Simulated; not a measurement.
# What PBE0 and CCSD(T) cost for GaBGeHF

GaBGeHF has 5 atoms, and is taken here as neutral and with spin multiplicity 1. A run at the CCSD(T)/def2-TZVP level (164 basis functions) took 54 s, on 2 threads of an Intel Xeon Platinum 8259CL (Cascade Lake).

Neighbour distances include: Ga–Ge 2.71 Å, B–Ge 1.90 Å, B–F 1.32 Å, Ge–H 1.79 Å. Single points, computed with an electronic-structure code. Hardware for each run: 2 threads of an Intel Xeon Platinum 8259CL (Cascade Lake).

| Method | Basis | Energy (hartree) | Correlation energy (hartree) | HOMO–LUMO gap (eV) | Dipole (D) | Wall time | Notes |
| --- | --- | --- | --- | --- | --- | --- | --- |
| PBE0 | def2-TZVPD (194 functions) | −4126.56845 | – | 3.15 | 1.33 | 11 s | also forces |
| CCSD(T) | def2-TZVP (164 functions) | −4124.19741 | −0.83450 | – | – | 54 s | 20 frozen orbitals |

No cost ratio is given, since the runs differ in settings.

The CCSD(T)/def2-TZVP run was launched with `dft run input.yaml --threads 2 --pin off --max-ram 4350MiB --events-out events.jsonl --progress --plain --runs-dir runs`.

Times are wall-clock times, each measured once on a host shared with other jobs, which makes it rough. The program was a development build of December 2026, and later builds may differ in speed. Unless noted, its times include a search for a lower state from other starts. The results hold for the settings shown, and need not be converged.
